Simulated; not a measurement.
C3GaN3O3 at 11 levels of theory: results, times and hardware

C3GaN3O3 (SMILES O=C=[N][Ga]([N]=C=O)[N]=C=O) has 10 atoms, and is taken here as neutral and with spin multiplicity 1. A run at the CCSD(T)/def2-TZVPP level (327 basis functions) finished in 34 s, on one NVIDIA H100 GPU and 2 threads of an AMD EPYC 7R13 (Zen 3).

Neighbour distances: Ga–N 1.81 Å, C–O 1.16 Å, C–N 1.20 Å. Single points, computed with an electronic-structure code. Hardware for each run: one NVIDIA H100 GPU and 2 threads of an AMD EPYC 7R13 (Zen 3).

Method     Basis                       Energy (hartree)  Correlation energy (hartree)  HOMO–LUMO gap (eV)  Wall time  Notes
LDA        def2-TZVPP (327 functions)  −2422.50196       –                             5.04                22 s
BLYP-D4    def2-TZVPP (327 functions)  −2429.45740       –                             5.06                18 s
B97M-V     def2-TZVPP (327 functions)  −2428.97886       –                             5.62                7.5 s
r²SCAN-D4  def2-TZVPP (327 functions)  −2429.17926       –                             5.72                12 s       also forces
HSE06-D4   def2-TZVPP (327 functions)  −2428.60827       –                             6.58                12 s
LC-ωPBE    def2-TZVPP (327 functions)  −2428.83036       –                             12.12               10 s
PBE0-D4    def2-TZVPP (327 functions)  −2428.63152       –                             7.34                7.5 s
PBE-QIDH   def2-TZVPP (327 functions)  −2428.20344       –                             –                   12 s       18 frozen orbitals
MP2        def2-QZVPP (602 functions)  −2427.46719       −2.25690                      –                   10 s       18 frozen orbitals
RPA@PBE    def2-TZVPP (327 functions)  −2427.82076       −2.81367                      –                   8.0 s      18 frozen orbitals
CCSD(T)    def2-TZVPP (327 functions)  −2427.10343       −1.95466                      –                   34 s       18 frozen orbitals

No ratio to LDA/def2-TZVPP is drawn for the higher levels, because of different settings or a GPU on a shared host. A busy host probably lengthened several of these runs.

The CCSD(T)/def2-TZVPP run was launched with:
    dft run in.yaml --threads 2 --pin off --events-out ev --progress --plain --max-ram 32768MiB --backend cuda --devices 0, --max-vram 18GiB

Each time is the wall time of a single run on a shared host, where other jobs can slow it. Other jobs may have used the GPU too. The program was a development build of December 2026, and later builds may differ in speed. Unless noted, its times include a search for a lower state from other starts. The results hold for the settings shown, and need not be converged.
